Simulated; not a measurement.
# The cost of calculations on C4H3NO

C4H3NO (SMILES C=C(C#N)C=O) has 9 atoms, and is taken here as neutral and with spin multiplicity 1. A run at the MP2/def2-TZVPP level (228 basis functions) needed 6.0 s, on 2 threads of an Intel Xeon. Every run below took under ten seconds.

Neighbour distances: C–O 1.21 Å, C–N 1.17 Å, C–C 1.35 to 1.51 Å, C–H 1.09 to 1.12 Å. Single points, computed with an electronic-structure code. Each run used 2 threads of an Intel Xeon.

| Method | Basis | Energy (hartree) | Correlation energy (hartree) | HOMO–LUMO gap (eV) | Dipole (D) | Wall time | Notes |
| --- | --- | --- | --- | --- | --- | --- | --- |
| PBE0 | def2-TZVPD (252 functions) | −283.92578 | – | 5.33 | 2.20 | 7.2 s | also forces |
| MP2 | def2-TZVPP (228 functions) | −283.62492 | −1.03001 | – | – | 6.0 s | 6 frozen orbitals |
| CCSD(T) | def2-SVP (99 functions) | −283.17592 | −0.90799 | – | – | 7.8 s | 6 frozen orbitals |

No ratio to PBE0/def2-TZVPD is drawn for MP2/def2-TZVPP or CCSD(T)/def2-SVP, since the runs differ in settings.

Another geometry was used too. Neighbour distances: C–O 1.20 Å, C–N 1.14 Å, C–C 1.34 to 1.48 Å, C–H 1.08 to 1.11 Å. Single point, run with an electronic-structure code. Settings: def2-SVP (99 functions); no search from other starts. r²SCAN-D4 took 1.4 s on 2 threads of an Intel Xeon. Result: energy −283.77236 hartree.

The MP2/def2-TZVPP run was launched with `dft run input.yaml --threads 2 --pin off --max-ram 4350MiB --events-out events.jsonl --progress --plain --runs-dir runs`.

Times are wall-clock times, each measured once on a host shared with other jobs, which makes it rough. The times of the program are those of a development build of December 2026. Unless noted, its times include a search for a lower state from other starts. Results belong to these settings; their convergence is not shown here.
